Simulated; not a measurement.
# The cost of calculations on CH4NZn

CH4NZn (SMILES C[NH][Zn]) has 7 atoms, and is taken here as neutral and with spin multiplicity 2. A run at the CCSD(T)/def2-SVP level (79 basis functions) finished in 36 s, on 1 thread of an Arm Neoverse V1. Every run below took under a minute.

Neighbour distances: Zn–N 1.90 Å, C–N 1.45 Å, N–H 1.02 Å, C–H 1.10 to 1.11 Å. Single points, run with an electronic-structure code. Settings: unrestricted. Each run used 1 thread of an Arm Neoverse V1.
- PBE0 (def2-TZVPD, 161 functions; also forces): 14 s; energy −1874.28609 hartree, dipole 0.75 D
- MP2 (def2-TZVPP, 182 functions; 7 frozen orbitals): 18 s; energy −1873.65459 hartree, correlation energy −1.20946 hartree
- CCSD(T) (def2-SVP, 79 functions; 7 frozen orbitals): 36 s; energy −1872.77745 hartree, correlation energy −0.69015 hartree

No ratio to PBE0/def2-TZVPD is drawn for MP2/def2-TZVPP or CCSD(T)/def2-SVP, since the runs differ in settings.

Another geometry was used too. Neighbour distances: Zn–N 2.07 Å, C–N 1.44 Å, N–H 1.02 Å, C–H 1.09 to 1.10 Å. Single point, run with an electronic-structure code. Settings: def2-SVP (79 functions); unrestricted; no search from other starts. r²SCAN-D4 took 5.4 s on 1 thread of an Arm Neoverse V1. Result: energy −1874.19923 hartree.

The CCSD(T)/def2-SVP run was launched with `dft run input.yaml --threads 1 --pin off --max-ram 2610MiB --events-out events.jsonl --progress --plain --runs-dir runs`.

Each time is the wall time of a single run on a shared host, where other jobs can slow it. The program was a development build of December 2026, and later builds may differ in speed. Unless noted, its times include a search for a lower state from other starts. The results hold for the settings shown, and need not be converged.
